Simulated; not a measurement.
What PBEsol and r²SCAN cost for Ga4As3N

The system is a periodic cell of composition Ga4As3N. A run at the r²SCAN level (64 atoms, 1×1×1 shifted k mesh) finished in 20 s, on one NVIDIA H100 GPU and 4 threads of an AMD EPYC 7R13 (Zen 3). Every run below took under a minute.

Cell: 64 atoms, space group P1, edges of 10.717 Å, angles of 90°, 19.23 Å³ per atom. Single point with forces, populations and analysis of states, computed with an electronic-structure code. Settings: plane waves to 500 eV with PAW; a 1×1×1 shifted k mesh; no spin polarisation; symmetry off. r²SCAN took 20 s on one NVIDIA H100 GPU and 4 threads of an AMD EPYC 7R13 (Zen 3). Result: gap 1.31 eV, largest force 0.122 eV/Å.

Starting cell: 64 atoms, space group P1, edges of 10.739 Å, angles of 90°, 19.35 Å³ per atom. Relaxation of the atoms and part of the cell, computed with an electronic-structure code. Further output: populations. Settings: plane waves to 420 eV with PAW; a 1×1×1 shifted k mesh; no spin polarisation; symmetry off. PBEsol took 30 s on one NVIDIA H100 GPU and 4 threads of an AMD EPYC 7R13 (Zen 3). Result: relaxed volume 19.23 Å³/atom, gap 0.98 eV.

The r²SCAN run was launched with:
    dft run in.yaml --threads 4 --pin off --max-ram 61750MiB --runs-dir r --events-out ev --progress --plain --backend cuda --devices 0, --max-vram 37GiB

Each time is the wall time of a single run on a shared host, where other jobs can slow it. Other jobs may have used the GPU too. The program was a development build of December 2026, and later builds may differ in speed. Gaps are read on the k mesh, which can miss the band edges. Results belong to these settings; their convergence is not shown here.
